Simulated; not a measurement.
The cost of calculations on AlSi2H2Te

AlSi2H2Te has 6 atoms, and is taken here as neutral and with spin multiplicity 2. A run at the r²SCAN-D4/def2-SVP level (90 basis functions) took 6.6 s, on 2 threads of an Arm Neoverse V2. Every run below took under ten seconds.

Neighbour distances include: Si–Te 2.74 to 2.87 Å, Al–Te 2.58 Å, Si–Si 2.32 Å, Al–Si 2.49 to 2.64 Å. Single points, computed with an electronic-structure code. Settings: unrestricted. Each one ran with 2 threads of an Arm Neoverse V2.

Method     Basis                    Energy (hartree)  Wall time  Notes
r²SCAN-D4  def2-SVP (90 functions)  −1090.36495       6.6 s      no search from other starts; core potential
HF         STO-3G (56 functions)    −7358.44034       5.1 s

No cost ratio is given, since the runs differ in settings.

The r²SCAN-D4/def2-SVP run was launched with:
    dft run input.yaml --threads 2 --pin off --max-ram 4350MiB --events-out events.jsonl --progress --plain --runs-dir runs

Times are wall-clock times, each measured once on a shared host, where other jobs can slow it. The program was a development build of December 2026, and later builds may differ in speed. Unless noted, its times include a search for a lower state from other starts. The results hold for the settings shown, and need not be converged.
